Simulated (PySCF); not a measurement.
# Timings for C5H11ClO2S: PBE0 and B3LYP

C5H11ClO2S (SMILES CCC(C)(C)S(=O)(=O)Cl) has 20 atoms, and is taken here as neutral and with spin multiplicity 1. An NMR calculation at the B3LYP/pcSseg-1 level (222 basis functions) finished in 37 s in PySCF, on 1 thread of an Arm Neoverse V2. Every run below took under a minute.

Neighbour distances include: S–Cl 2.12 Å, S–O 1.45 Å, C–S 1.84 Å, C–C 1.52 to 1.54 Å. NMR calculations, run with PySCF 2.14.0 (with in-house routines). Settings: pcSseg-1 (222 functions); density fitting. Each run used 1 thread of an Arm Neoverse V2.
- B3LYP: 37 s; mean C shielding 141.9 ppm, mean H shielding 29.96 ppm, HOMO–LUMO gap 6.51 eV
- PBE0 (continuum solvent, water): 37 s; mean C shielding 147.6 ppm, mean H shielding 29.74 ppm, HOMO–LUMO gap 6.97 eV

No cost ratio is given, since the runs differ in settings.

Times are wall-clock times, each measured once on a host shared with other jobs, which makes it rough. Results belong to these settings; their convergence is not shown here.
